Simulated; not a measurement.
# Timings for SrMnO3: PBE and r²SCAN

The system is a crystal of composition SrMnO3. A run at the r²SCAN+U level (20 atoms, 6×6×3 k mesh) finished in 6.1 s, on 6 threads of an AMD EPYC 9R45 (Zen 5).

Cell: 20 atoms, space group P6_3/mmc, edges of 5.443, 5.443 and 9.070 Å, angles of 90°, 90° and 120°, 11.64 Å³ per atom. Single points with forces and stress, run with an electronic-structure code.

| Method | Basis | k mesh | Gap (eV) | Pressure (GPa) | Largest force (eV/Å) | Wall time | Hardware | Notes |
| --- | --- | --- | --- | --- | --- | --- | --- | --- |
| PBE | PAW, 420 eV | 6×6×2 | 1.87 | 2.8 | 0.294 | 3.4 min | 1 thread, Intel Xeon at 2.5 GHz (Skylake/Cascade Lake) | spin-polarised; also populations |
| r²SCAN+U | PAW (an earlier set), 500 eV | 6×6×3 | none | −4.8 | 0.247 | 6.1 s | 6 threads, AMD EPYC 9R45 (Zen 5) | U = 2.7 eV on Mn; no spin polarisation; also fields on a grid |

No ratio is drawn from the two times, since the runs differ in hardware and settings.

Starting cell: 20 atoms, space group P6_3/mmc, edges of 5.449, 5.449 and 9.085 Å, angles of 90°, 90° and 120°, 11.68 Å³ per atom. Relaxation of cell and atoms, run with an electronic-structure code. Further output: populations. Settings: plane waves to 500 eV with PAW; a 4×4×2 k mesh; spin-polarised; started from an earlier run. r²SCAN took 45 s on 8 threads of an Intel Xeon Platinum 8259CL (Cascade Lake). Result: relaxed volume 11.58 Å³/atom, gap 2.44 eV.

The r²SCAN+U run was launched with `dft run input.yaml --threads 6 --pin off --max-ram 14336MiB --backend cpu --events-out ev --progress --plain --runs-dir out`.

Times are wall-clock times, each measured once on a shared host, where other jobs can slow it. The times of the program are those of a development build of December 2026. With spin, its times can include a search for a lower state. Gaps are read on the k mesh, which can miss the band edges. The results hold for the settings shown, and need not be converged.
